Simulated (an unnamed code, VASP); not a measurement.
# How long does HSE06 take for Cs8Ca6Sb2F24?

The system is a supercell of composition Cs8Ca6Sb2F24. A run at the HSE06 level (40 atoms, 1×1×1 shifted k mesh) finished in 15 s in the unnamed code, on one NVIDIA GB200 GPU and 8 threads of an Arm Neoverse V2.

Cell: 40 atoms, edges of 8.989 Å, angles of 90°, 18.16 Å³ per atom. Single point with forces, populations and analysis of states, run with the unnamed code. Settings: plane waves to 420 eV with PAW; a 1×1×1 shifted k mesh; spin-polarised; symmetry off. HSE06 took 15 s on one NVIDIA GB200 GPU and 8 threads of an Arm Neoverse V2. Result: gap 2.11 eV, largest force 0.048 eV/Å, net moment 2.00 μB.

The cell is the same as above. Single point with forces, stress and populations, computed with VASP 6.6.1. Settings: plane waves to 520 eV with PAW (Ca_sv, Cs_sv, F, Sb); a 1×1×1 shifted k mesh; spin-polarised; symmetry off. PBEsol result: gap 0.84 eV, pressure 1.7 GPa, largest force 0.115 eV/Å, net moment 2.00 μB.

The HSE06 run was launched with `dft run in.yaml --threads 8 --pin off --max-ram 118750MiB --runs-dir r --events-out ev --progress --plain --backend cuda --devices 0, --max-vram 170GiB`.

Each time is the wall time of a single run on a shared host, where other jobs can slow it. Other jobs may have used the GPU too. The unnamed code was a development build of December 2026, and later builds may differ in speed. With spin, its times can include a search for a lower state. Gaps lie between the cell's highest filled and lowest empty level on the k mesh. The 1×1×1 mesh is coarse, and a denser one would cost more. Results belong to these settings; their convergence is not shown here.
